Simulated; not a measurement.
# CH2NaOSn at 2 levels of theory: results, times and hardware

CH2NaOSn has 6 atoms, and is taken here with a charge of −1 and with spin multiplicity 3, which need not be its ground state. A run at the r²SCAN-D4/def2-SVPD level (109 basis functions) finished in 4.8 s, on 2 threads of an Intel Xeon at 2.7 GHz. Every run below took under ten seconds.

Neighbour distances include: Na–Sn 3.37 Å, Sn–C 2.19 Å, Na–O 2.15 Å, Na–C 2.57 Å. Single points, computed with an electronic-structure code. Settings: unrestricted. Each one ran with 2 threads of an Intel Xeon at 2.7 GHz.

| Method | Basis | Energy (hartree) | Wall time | Notes |
| --- | --- | --- | --- | --- |
| r²SCAN-D4 | def2-SVPD (109 functions) | −490.92474 | 4.8 s | no search from other starts; core potential |
| HF | STO-3G (48 functions) | −6235.23497 | 3.0 s |  |

No cost ratio is given, since the runs differ in settings.

The r²SCAN-D4/def2-SVPD run was launched with `dft run input.yaml --threads 2 --pin off --max-ram 4350MiB --events-out events.jsonl --progress --plain --runs-dir runs`.

Each time is the wall time of a single run on a shared host, where other jobs can slow it. The program was a development build of December 2026, and later builds may differ in speed. Unless noted, its times include a search for a lower state from other starts. The results hold for the settings shown, and need not be converged.
